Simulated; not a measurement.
H2F: results and run times by method

H2F has 3 atoms, and is taken here with a charge of −1 and with spin multiplicity 1. A run at the MP2/aug-cc-pVTZ level (91 basis functions) took 0.86 s, on 1 thread of an Arm Neoverse V1.

No bond of normal length joins F, H and H, which come within 0.87 Å. Geometry optimisation, run with an electronic-structure code. Settings: def2-TZVPD (58 functions). PBE0 took 1.4 s on 1 thread of an Intel Xeon 6975P-C (Granite Rapids). Result: energy −100.97720 hartree.

Another geometry was used too. No bond of normal length joins H, H and F, which come within 1.49 Å. Single point with forces, computed with an electronic-structure code. Settings: aug-cc-pVTZ (91 functions). MP2 took 0.86 s on 1 thread of an Arm Neoverse V1. Result: energy −100.84514 hartree, correlation energy −0.33651 hartree.

The MP2/aug-cc-pVTZ run was launched with:
    dft run input.yaml --threads 1 --pin off --max-ram 2560MiB --backend cpu --events-out ev --progress --plain --runs-dir out

Each time is the wall time of a single run on a host shared with other jobs, which makes it rough. The program was a development build of December 2026, and later builds may differ in speed. Unless noted, its times include a search for a lower state from other starts. Results belong to these settings; their convergence is not shown here.
